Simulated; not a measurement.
# C3H6ClN at 8 levels of theory: results, times and hardware

C3H6ClN (SMILES CC(=N)CCl) has 11 atoms, and is taken here as neutral and with spin multiplicity 1. A run at the CCSD(T)/def2-TZVPP level (250 basis functions) needed 2.9 min, on 4 threads of an Arm Neoverse V1.

Neighbour distances include: C–Cl 1.79 Å, C–N 1.27 Å, C–C 1.50 Å, N–H 1.02 Å. Single points, computed with an electronic-structure code. Each run used 4 threads of an Arm Neoverse V1.

| Method | Basis | Energy (hartree) | Correlation energy (hartree) | HOMO–LUMO gap (eV) | Dipole (D) | Wall time | Notes |
| --- | --- | --- | --- | --- | --- | --- | --- |
| PBE-D4 | def2-TZVPP (250 functions) | −632.54578 | – | 4.61 | 2.25 | 2.7 s | also forces |
| r²SCAN-D4 | def2-TZVPP (250 functions) | −632.81853 | – | 5.14 | 2.34 | 5.5 s | also forces |
| PBE0-D4 | def2-TZVPP (250 functions) | −632.59887 | – | 7.26 | – | 3.9 s |  |
| ωB97M-V | def2-TZVPP (250 functions) | −632.84896 | – | 11.89 | 2.32 | 13 s | also forces |
| ωB97X-V | def2-TZVPP (250 functions) | −632.83253 | – | 12.08 | – | 8.5 s |  |
| B2PLYP | def2-TZVPP (250 functions) | −632.66838 | – | – | – | 7.0 s | 9 frozen orbitals |
| MP2 | def2-QZVPP (478 functions) | −632.09700 | −0.96286 | – | – | 39 s | 9 frozen orbitals |
| CCSD(T) | def2-TZVPP (250 functions) | −632.09782 | −0.98436 | – | – | 2.9 min | 9 frozen orbitals |

On like hardware and at like settings, r²SCAN-D4/def2-TZVPP took about 2.1 times as long as PBE-D4/def2-TZVPP, and ωB97M-V/def2-TZVPP about 4.7 times. No ratio to PBE-D4/def2-TZVPP is drawn for the other higher levels, since the runs differ in settings.

The CCSD(T)/def2-TZVPP run was launched with `dft run in.yaml --threads 4 --pin off --events-out ev --progress --plain --max-ram 10444MiB`.

Times are wall-clock times, each measured once on a shared host, where other jobs can slow it. The times of the program are those of a development build of December 2026. Unless noted, its times include a search for a lower state from other starts. Results belong to these settings; their convergence is not shown here.
